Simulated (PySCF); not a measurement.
# C6H15AlSi at 2 levels of theory: results, times and hardware

C6H15AlSi (SMILES C[SiH2]C1C[C](C)([AlH2])C1) has 23 atoms, and is taken here as neutral and with spin multiplicity 1. An NMR calculation at the PBE0/pcSseg-1 level (225 basis functions) needed 32 s in PySCF, on 1 thread of an Intel Xeon 6985P-C.

Neighbour distances include: Si–C 1.90 Å, Al–C 2.02 Å, C–C 1.53 to 1.55 Å, Si–H 1.47 Å. NMR calculations, run with PySCF 2.14.0 (with in-house routines). Settings: pcSseg-1 (225 functions); density fitting. Each one ran with 1 thread of an Intel Xeon 6985P-C.
- OPBE (continuum solvent, cyclohexane): 29 s; mean C shielding 167.8 ppm, mean H shielding 29.33 ppm, HOMO–LUMO gap 4.48 eV
- PBE0: 32 s; mean C shielding 167.1 ppm, mean H shielding 29.43 ppm, HOMO–LUMO gap 6.21 eV

No ratio is drawn from the two times, since the runs differ in settings.

Times are wall-clock times, each measured once on a host shared with other jobs, which makes it rough. Results belong to these settings; their convergence is not shown here.
